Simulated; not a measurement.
# In12N12H32 at 2 levels of theory: results, times and hardware

In12N12H32 has 56 atoms, and is taken here as neutral and with spin multiplicity 3, which need not be its ground state. A run at the PBE0-D4/def2-SVP level (640 basis functions) finished in 40 s, on one NVIDIA H100 GPU and 4 threads of an AMD EPYC 7R13 (Zen 3).

Neighbour distances: In–In 3.42 to 3.53 Å, In–N 2.12 to 2.28 Å, In–H 1.73 to 1.77 Å, N–H 1.03 to 1.04 Å. Single points, computed with an electronic-structure code. Settings: def2-SVP (640 functions); unrestricted; no search from other starts; density fitting; core potential. Hardware for each run: one NVIDIA H100 GPU and 4 threads of an AMD EPYC 7R13 (Zen 3).

| Method | Energy (hartree) | Wall time | Notes |
| --- | --- | --- | --- |
| PBE-D4 | −2956.87345 | 24 s | started from an earlier run |
| PBE0-D4 | −2956.89299 | 40 s |  |

No ratio is drawn from the two times, since the runs differ in settings.

The PBE0-D4 run was launched with `dft run in.yaml --threads 4 --pin off --events-out ev --progress --plain --max-ram 66560MiB --backend cuda --devices 0, --max-vram 37GiB`.

Each time is the wall time of a single run on a host shared with other jobs, which makes it rough. Other jobs may have used the GPU too. The times of the program are those of a development build of December 2026. The results hold for the settings shown, and need not be converged.
